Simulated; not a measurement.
Timings for C3H6O: PBE, MP2 and more

C3H6O has 10 atoms, and is taken here with a charge of +1 and with spin multiplicity 2. A run at the MP2/def2-QZVPP level (404 basis functions) needed 31 s, on 4 threads of an Arm Neoverse N1. Every run below took under ten minutes.

Neighbour distances: C–O 1.36 to 1.37 Å, C–C 1.45 to 1.72 Å, C–H 1.09 to 1.10 Å. Single points, computed with an electronic-structure code. Settings: unrestricted. Each run used 4 threads of an Arm Neoverse N1.

Method     Basis                       Energy (hartree)  Correlation energy (hartree)  Wall time  Notes
LDA        def2-TZVPP                  −191.17326        –                             2.3 s
PBE-D4     def2-TZVPP                  −192.59324        –                             3.5 s
r²SCAN-D4  def2-TZVPP                  −192.71878        –                             8.0 s
B3LYP-D4   def2-TZVPP                  −192.83581        –                             5.2 s
PBE0-D4    def2-SVP (86 functions)     −192.38339        –                             1.7 s
ωB97M-V    def2-TZVPP                  −192.73525        –                             15 s
B2PLYP     def2-TZVPP                  −192.66003        –                             7.8 s      4 frozen orbitals
MP2        def2-QZVPP (404 functions)  −192.41723        −0.74848                      31 s       4 frozen orbitals
CCSD(T)    def2-TZVPP                  −192.42670        −0.76705                      5.3 min    4 frozen orbitals

No ratio to PBE-D4/def2-TZVPP is drawn for the higher levels, because of different settings or searches for a lower state.

The MP2/def2-QZVPP run was launched with:
    dft run input.yaml --threads 4 --pin off --max-ram 10240MiB --backend cpu --events-out ev --progress --plain --runs-dir out

Times are wall-clock times, each measured once on a host shared with other jobs, which makes it rough. The program was a development build of December 2026, and later builds may differ in speed. Unless noted, its times include a search for a lower state from other starts. Results belong to these settings; their convergence is not shown here.
